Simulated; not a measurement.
# C2HF2MgO: results and run times by method

C2HF2MgO has 7 atoms, and is taken here with a charge of +1 and with spin multiplicity 1. A run at the r²SCAN-D4/def2-SVP level (93 basis functions) took 1.9 s, on 2 threads of an Intel Xeon at 2.7 GHz. Every run below took under ten seconds.

Neighbour distances include: Mg–F 2.24 Å, Mg–C 2.04 to 2.60 Å, C–F 1.31 to 1.39 Å, C–O 1.37 Å. Single points, computed with an electronic-structure code. Each run used 2 threads of an Intel Xeon at 2.7 GHz.

| Method | Basis | Energy (hartree) | Wall time | Notes |
| --- | --- | --- | --- | --- |
| r²SCAN-D4 | def2-SVP (93 functions) | −550.92693 | 1.9 s | no search from other starts |
| HF | STO-3G (35 functions) | −542.24184 | 0.22 s |  |

No cost ratio is given, since the runs differ in settings.

The r²SCAN-D4/def2-SVP run was launched with `dft run input.yaml --threads 2 --pin off --max-ram 4350MiB --events-out events.jsonl --progress --plain --runs-dir runs`.

Times are wall-clock times, each measured once on a host shared with other jobs, which makes it rough. The times of the program are those of a development build of December 2026. Unless noted, its times include a search for a lower state from other starts. Results belong to these settings; their convergence is not shown here.
